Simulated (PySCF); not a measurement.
# Timings for CH8BOPSi: PW91 and PBE0

CH8BOPSi (SMILES COBP[SiH3]) has 13 atoms, and is taken here as neutral and with spin multiplicity 1. An NMR calculation at the PBE0/pcSseg-1 level (139 basis functions) took 15 s in PySCF, on 1 thread of an Arm Neoverse V2.

Neighbour distances include: Si–P 2.22 Å, B–P 1.88 Å, C–O 1.41 Å, B–O 1.33 Å. NMR calculations, run with PySCF 2.14.0 (with in-house routines). Settings: density fitting. Hardware for each run: 1 thread of an Arm Neoverse V2.
- PW91 (ANO-RCC-VDZP, 118 functions; continuum solvent, chloroform): 14 s; mean C shielding 121.2 ppm, mean H shielding 27.41 ppm, HOMO–LUMO gap 4.60 eV
- PBE0 (pcSseg-1, 139 functions; also field gradients and fields on a grid): 15 s; mean C shielding 121.7 ppm, mean H shielding 27.68 ppm, HOMO–LUMO gap 6.52 eV

No ratio is drawn from the two times, since the runs differ in settings.

Each time is the wall time of a single run on a host shared with other jobs, which makes it rough. The results hold for the settings shown, and need not be converged.
